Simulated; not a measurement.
# C2H5AlBr at 2 levels of theory: results, times and hardware

C2H5AlBr has 9 atoms, and is taken here as neutral and with spin multiplicity 2. A run at the r²SCAN-D4/def2-SVP level (103 basis functions) took 2.5 s, on 2 threads of an Intel Xeon 6975P-C (Granite Rapids). Every run below took under ten seconds.

Neighbour distances include: Al–Br 2.25 Å, Al–C 2.08 Å, C–C 1.48 Å, Al–H 1.52 Å. Single points, run with an electronic-structure code. Settings: unrestricted. Each run used 2 threads of an Intel Xeon 6975P-C (Granite Rapids).

| Method | Basis | Energy (hartree) | Wall time | Notes |
| --- | --- | --- | --- | --- |
| r²SCAN-D4 | def2-SVP (103 functions) | −2895.28978 | 2.5 s | no search from other starts |
| HF | STO-3G (42 functions) | −2861.41679 | 0.36 s |  |

No cost ratio is given, since the runs differ in settings.

The r²SCAN-D4/def2-SVP run was launched with `dft run input.yaml --threads 2 --pin off --max-ram 4350MiB --events-out events.jsonl --progress --plain --runs-dir runs`.

Each time is the wall time of a single run on a shared host, where other jobs can slow it. The times of the program are those of a development build of December 2026. Unless noted, its times include a search for a lower state from other starts. Results belong to these settings; their convergence is not shown here.
